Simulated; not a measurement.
# SnSi3H9F at 3 levels of theory: results, times and hardware

SnSi3H9F (SMILES F[SiH2][SiH2][SnH2][SiH3]) has 14 atoms, and is taken here as neutral and with spin multiplicity 1. A run at the CCSD(T)/def2-SVP level (139 basis functions) needed 37 s, on 2 threads of an Arm Neoverse V1. Every run below took under a minute.

Neighbour distances include: Sn–Si 2.57 to 2.58 Å, Si–Si 2.34 Å, Si–F 1.63 Å, Sn–H 1.71 to 1.72 Å. Single points, run with an electronic-structure code. Settings: core potential. Hardware for each run: 2 threads of an Arm Neoverse V1.

| Method | Basis | Energy (hartree) | Correlation energy (hartree) | Wall time | Notes |
| --- | --- | --- | --- | --- | --- |
| MP2 | def2-TZVPP (333 functions) | −1185.91960 | −0.96349 | 17 s | 20 frozen orbitals |
| CCSD(T) | def2-SVP (139 functions) | −1185.20584 | −0.70107 | 37 s | 20 frozen orbitals |

No ratio is drawn from the two times, since the runs differ in settings.

Another geometry was used too. Neighbour distances include: Sn–Si 2.54 to 2.55 Å, Si–Si 2.30 Å, Si–F 1.61 Å, Sn–H 1.69 to 1.70 Å. Single point, run with an electronic-structure code. Settings: def2-SVP (139 functions); no search from other starts; core potential. r²SCAN-D4 took 3.3 s on 2 threads of an Arm Neoverse V1. Result: energy −1187.65407 hartree, HOMO–LUMO gap 5.51 eV.

The CCSD(T)/def2-SVP run was launched with `dft run input.yaml --threads 2 --pin off --max-ram 6090MiB --events-out events.jsonl --progress --plain --runs-dir runs`.

Times are wall-clock times, each measured once on a shared host, where other jobs can slow it. The times of the program are those of a development build of December 2026. Unless noted, its times include a search for a lower state from other starts. Results belong to these settings; their convergence is not shown here.
